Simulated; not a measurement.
The cost of calculations on Cu4B

Cu4B has 5 atoms, and is taken here as neutral and with spin multiplicity 4, which need not be its ground state. A run at the CCSD(T)/def2-SVP level (138 basis functions) needed 45 s, on 4 threads of an Intel Xeon Platinum 8581C (Emerald Rapids), building on an earlier run. Every run below took under a minute.

Neighbour distances: Cu–Cu 2.50 to 2.57 Å, Cu–B 1.97 Å. Single points, run with an electronic-structure code. Settings: unrestricted; no search from other starts. Hardware for each run: 4 threads of an Intel Xeon Platinum 8581C (Emerald Rapids).

Method     Basis                      Energy (hartree)  Correlation energy (hartree)  Wall time  Notes
PBE-D4     def2-TZVP (211 functions)  −6585.94392       –                             4.1 s      started from an earlier run
revPBE-D4  def2-TZVP (211 functions)  −6586.55589       –                             3.9 s      started from an earlier run
r²SCAN-D4  def2-TZVP (211 functions)  −6586.86666       –                             11 s       started from an earlier run
HF         STO-3G (77 functions)      −6506.37169       –                             10 s
PBE0-D4    def2-TZVP (211 functions)  −6585.88927       –                             9.0 s      started from an earlier run
PBE-QIDH   def2-TZVP (211 functions)  −6584.72449       –                             16 s       37 frozen orbitals; started from an earlier run
MP2        def2-TZVP (211 functions)  −6582.16794       −1.88352                      11 s       37 frozen orbitals; started from an earlier run
CCSD(T)    def2-SVP (138 functions)   −6580.65372       −1.31212                      45 s       37 frozen orbitals; started from an earlier run

No ratio to PBE-D4/def2-TZVP is drawn for the higher levels, because of different settings or a start from an earlier run. ⟨S²⟩ of the unrestricted determinant reaches 8.97, against 3.75 for a pure spin state. The T1 diagnostic reaches 0.052, so coupled cluster is less dependable here than usual.

The CCSD(T)/def2-SVP run was launched with:
    dft run in.yaml --threads 4 --pin off --events-out ev --progress --plain --max-ram 4787MiB

Times are wall-clock times, each measured once on a host shared with other jobs, which makes it rough. The times of the program are those of a development build of December 2026. The results hold for the settings shown, and need not be converged.
